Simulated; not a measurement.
# The cost of calculations on CdGa26As26

The system is a supercell of composition CdGa26As26 with a charge of +2 per cell. A run at the HSE06 level (53 atoms, 1×1×1 shifted k mesh) finished in 38 s, on one NVIDIA H100 GPU and 2 threads of an AMD EPYC 7R13 (Zen 3), building on an earlier run. Every run below took under a minute.

Cell: 53 atoms, edges of 12.017 Å, angles of 60°, 23.15 Å³ per atom. Single points with forces, run with an electronic-structure code. Settings: no spin polarisation. Each one ran with one NVIDIA H100 GPU and 2 threads of an AMD EPYC 7R13 (Zen 3).

| Method | Basis | k mesh | Gap (eV) | Largest force (eV/Å) | Wall time | Notes |
| --- | --- | --- | --- | --- | --- | --- |
| PBE | PAW (an earlier set), 420 eV | 2×2×2 shifted | 0.34 | 0.019 | 16 s | started from an earlier run; also populations and analysis of states |
| r²SCAN | PAW (an earlier set), 500 eV | 2×2×2 shifted | 0.49 | 0.129 | 7.8 s |  |
| HSE06 | PAW (an earlier set), 420 eV | 1×1×1 shifted | – | 0.166 | 38 s | started from an earlier run; also populations and analysis of states |

No ratio to PBE is drawn for r²SCAN or HSE06, since the runs differ in settings. At one k point in this cell, the results of HSE06 may be off.

Times are wall-clock times, each measured once on a host shared with other jobs, which makes it rough. Other jobs may have used the GPU too. The program was a development build of December 2026, and later builds may differ in speed. Gaps lie between the cell's highest filled and lowest empty level on the k mesh. The results hold for the settings shown, and need not be converged.
